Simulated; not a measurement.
Sn6P at 6 levels of theory: results, times and hardware

Sn6P has 7 atoms, and is taken here with a charge of +1 and with spin multiplicity 1. A run at the RPA@PBE/def2-TZVP level (337 basis functions) took 46 s, on 4 threads of an Arm Neoverse V1, building on an earlier run. Every run below took under a minute.

Neighbour distances: Sn–Sn 2.73 to 3.38 Å, Sn–P 2.58 to 2.77 Å. Single points, run with an electronic-structure code. Settings: def2-TZVP (337 functions); no search from other starts; core potential; started from an earlier run. Hardware for each run: 4 threads of an Arm Neoverse V1.

Method     Energy (hartree)  Correlation energy (hartree)  HOMO–LUMO gap (eV)  Wall time  Notes
PBE-D4     −1627.10463       –                             1.38                11 s       also forces
B97M-V     −1627.09885       –                             1.53                45 s
r²SCAN-D4  −1627.67701       –                             1.52                23 s
PBE0-D4    −1627.14791       –                             2.58                29 s
B2PLYP     −1625.85563       –                             –                   46 s       29 frozen orbitals
RPA@PBE    −1623.46048       −2.74567                      –                   46 s       29 frozen orbitals

No ratio to PBE-D4 is drawn for the higher levels, since the runs differ in settings.

The RPA@PBE run was launched with:
    dft run in.yaml --threads 4 --pin off --events-out ev --progress --plain --max-ram 4787MiB

Each time is the wall time of a single run on a shared host, where other jobs can slow it. The times of the program are those of a development build of December 2026. The results hold for the settings shown, and need not be converged.
